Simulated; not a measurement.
# How long does CCSD(T) take for Sr3Te2?

Sr3Te2 has 5 atoms, and is taken here as neutral and with spin multiplicity 1. A run at the CCSD(T)/def2-SVP level (121 basis functions) finished in 46 s, on 4 threads of an Arm Neoverse V2, building on an earlier run. Every run below took under a minute.

Neighbour distances: Sr–Te 3.03 to 3.18 Å, Sr–Sr 3.86 to 4.08 Å. Single points, computed with an electronic-structure code. Settings: no search from other starts; core potential; started from an earlier run. Hardware for each run: 4 threads of an Arm Neoverse V2.

| Method | Basis | Energy (hartree) | Correlation energy (hartree) | HOMO–LUMO gap (eV) | Dipole (D) | Wall time | Notes |
| --- | --- | --- | --- | --- | --- | --- | --- |
| PBE-D4 | def2-TZVP (199 functions) | −628.39636 | – | 0.90 | 3.97 | 3.9 s | also forces |
| r²SCAN-D4 | def2-TZVP (199 functions) | −628.65420 | – | 1.03 | – | 8.0 s |  |
| HF | def2-TZVP (199 functions) | −625.30317 | – | 4.08 | – | 4.1 s |  |
| PBE0-D4 | def2-TZVP (199 functions) | −628.41534 | – | 1.80 | – | 6.0 s |  |
| r²SCANh-D4 | def2-TZVP (199 functions) | −628.60993 | – | 1.37 | – | 9.0 s |  |
| CCSD(T) | def2-SVP (121 functions) | −625.79620 | −0.53586 | – | – | 46 s | 8 frozen orbitals |

No ratio to PBE-D4/def2-TZVP is drawn for the higher levels, since the runs differ in settings.

The CCSD(T)/def2-SVP run was launched with `dft run in.yaml --threads 4 --pin off --events-out ev --progress --plain --max-ram 4787MiB`.

Times are wall-clock times, each measured once on a host shared with other jobs, which makes it rough. The program was a development build of December 2026, and later builds may differ in speed. The results hold for the settings shown, and need not be converged.
